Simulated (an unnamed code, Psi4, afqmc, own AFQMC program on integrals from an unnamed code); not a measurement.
H2O: results and run times by method

H2O has 3 atoms, and is taken here with a charge of −1 and with spin multiplicity 2. A run at the CCSD(T)/def2-QZVPPD level (132 basis functions) needed 6.5 s in the unnamed code, on one NVIDIA H100 GPU and 1 thread of an AMD EPYC 7R13 (Zen 3).

Neighbour distances: O–H 0.98 Å. The geometry need not be a minimum. Single points, run with the unnamed code.

Method          Basis                        Energy (hartree)  Correlation energy (hartree)  Wall time  Hardware                                           Notes
LDA             aug-cc-pVDZ (41 functions)   −75.86096         –                             0.54 s     1 thread, Intel Xeon 6975P-C (Granite Rapids)      unrestricted
PBE             aug-cc-pVDZ (41 functions)   −76.34007         –                             1.2 s      1 thread, Intel Xeon 6975P-C (Granite Rapids)      unrestricted
r²SCAN          aug-cc-pVDZ (41 functions)   −76.37865         –                             5.0 s      1 thread, Arm Neoverse N1                          unrestricted
HF              aug-cc-pVDZ (41 functions)   −76.00512         –                             0.22 s     1 thread, Intel Xeon 6975P-C (Granite Rapids)      unrestricted
B3LYP           aug-cc-pVDZ (41 functions)   −76.42447         –                             0.97 s     1 thread, Intel Xeon 6975P-C (Granite Rapids)      unrestricted
CAM-B3LYP       aug-cc-pVDZ (41 functions)   −76.39334         –                             0.51 s     1 thread, Intel Xeon 6975P-C (Granite Rapids)      unrestricted
ωB97M-V         aug-cc-pVDZ (41 functions)   −76.38236         –                             3.7 s      1 thread, Arm Neoverse N1                          unrestricted
B2PLYP          aug-cc-pVDZ (41 functions)   −76.35432         –                             1.2 s      1 thread, Intel Xeon 6975P-C (Granite Rapids)      1 frozen orbital; unrestricted
MP2             6-31G (13 functions)         −75.92813         −0.13436                      0.06 s     1 thread, Intel Xeon 6975P-C (Granite Rapids)      no frozen orbitals; unrestricted; no search from other starts
RPA@PBE         aug-cc-pVDZ (41 functions)   −76.34733         −0.35178                      0.90 s     1 thread, Intel Xeon 6975P-C (Granite Rapids)      1 frozen orbital; unrestricted
SC-NEVPT2(3,3)  aug-cc-pVDZ (41 functions)   −76.23145         –                             0.88 s     1 thread, Intel Xeon 6975P-C (Granite Rapids)      frozen core; restricted open-shell
CCSD(T)         aug-cc-pVDZ (41 functions)   −76.24696         −0.24184                      2.3 s      1 thread, Intel Xeon 6975P-C (Granite Rapids)      1 frozen orbital; unrestricted; also forces
CCSD(T)         def2-QZVPPD (132 functions)  −76.31081         −0.30743                      6.5 s      1 × NVIDIA H100 + 1 thread, AMD EPYC 7R13 (Zen 3)  1 frozen orbital; unrestricted
CCSDT           def2-SVP (24 functions)      −76.01936         −0.22518                      7.0 s      1 thread, Intel Xeon 6975P-C (Granite Rapids)      1 frozen orbital; unrestricted; also forces
CCSDT(Q)        aug-cc-pVDZ (41 functions)   −76.24783         −0.24270                      22 s       1 thread, Intel Xeon 6975P-C (Granite Rapids)      1 frozen orbital; unrestricted

No ratio to PBE/aug-cc-pVDZ is drawn for the higher levels, because of different hardware or settings or searches for a lower state. The highest filled level lies above zero in at least one run, where the extra charge is then held only by the finite basis. CCSDT(Q)/aug-cc-pVDZ lies 0.87 millihartree below CCSD(T)/aug-cc-pVDZ.

The geometry is the same as above. Single points, computed with afqmc (an in-house AFQMC program). Settings: aug-cc-pVDZ (41 functions); unrestricted; 9 correlated electrons; integrals made beforehand.

Method    Energy (hartree)  Hardware                                            Notes
AFQMC/HF  −76.24964         1 thread, Arm Neoverse N1                           phaseless, with the HF trial state; statistical error 2.60 millihartree
AFQMC/HF  −76.24899         1 × NVIDIA H100 + 2 threads, AMD EPYC 7R13 (Zen 3)  phaseless, with the HF trial state; statistical error 0.86 millihartree

Another geometry was used too. Neighbour distances: O–H 0.96 Å. Single points, computed with Psi4 1.11. Settings: aug-cc-pVTZ (92 functions); unrestricted.

Method   Energy (hartree)  Correlation energy (hartree)  Hardware                                             Notes
PBE      −76.36438         –                             1 thread, Intel Xeon 6975P-C (Granite Rapids)        also forces
r²SCAN   −76.40315         –                             1 thread, Intel Xeon 6975P-C (Granite Rapids)        also forces
HF       −76.03144         –                             1 thread, Intel Xeon Platinum 8259CL (Cascade Lake)  also forces
PBE0     −76.36231         –                             1 thread, Intel Xeon 6975P-C (Granite Rapids)        also forces
B2PLYP   −76.39322         –                             1 thread, Intel Xeon 6975P-C (Granite Rapids)        1 frozen orbital; density fitting for correlation
MP2      −76.30537         −0.27393                      1 thread, Intel Xeon Platinum 8259CL (Cascade Lake)  1 frozen orbital
MP3      −76.30774         −0.27630                      1 thread, Intel Xeon 6975P-C (Granite Rapids)        1 frozen orbital
CCSD(T)  −76.31985         −0.28840                      1 thread, Intel Xeon Platinum 8259CL (Cascade Lake)  1 frozen orbital

The highest filled level lies above zero in at least one run, where the extra charge is then held only by the finite basis. MP2 gives 95 % of the correlation energy of CCSD(T).

The geometry is the same as just above. Single points, run with the unnamed code. Settings: unrestricted.

Method   Basis                       Energy (hartree)  Wall time  Hardware                   Notes
PBE      aug-cc-pVTZ (92 functions)  −76.36438         11 s       1 thread, Arm Neoverse V2
full CI  3-21G (13 functions)        −75.46512         2.5 s      1 thread, Arm Neoverse N1  1 frozen orbital

No ratio is drawn from the two times, since the runs differ in hardware and settings. The highest filled level lies above zero in at least one run, where the extra charge is then held only by the finite basis.

The CCSD(T)/def2-QZVPPD run was launched with:
    dft run in.yaml --threads 1 --pin off --events-out ev --progress --plain --max-ram 16896MiB --backend cuda --devices 0, --max-vram 18GiB

Times are wall-clock times, each measured once on a host shared with other jobs, which makes it rough. Other jobs may have used the GPU too. The unnamed code was a development build of December 2026, and later builds may differ in speed. Unless noted, its times include a search for a lower state from other starts. The results hold for the settings shown, and need not be converged.
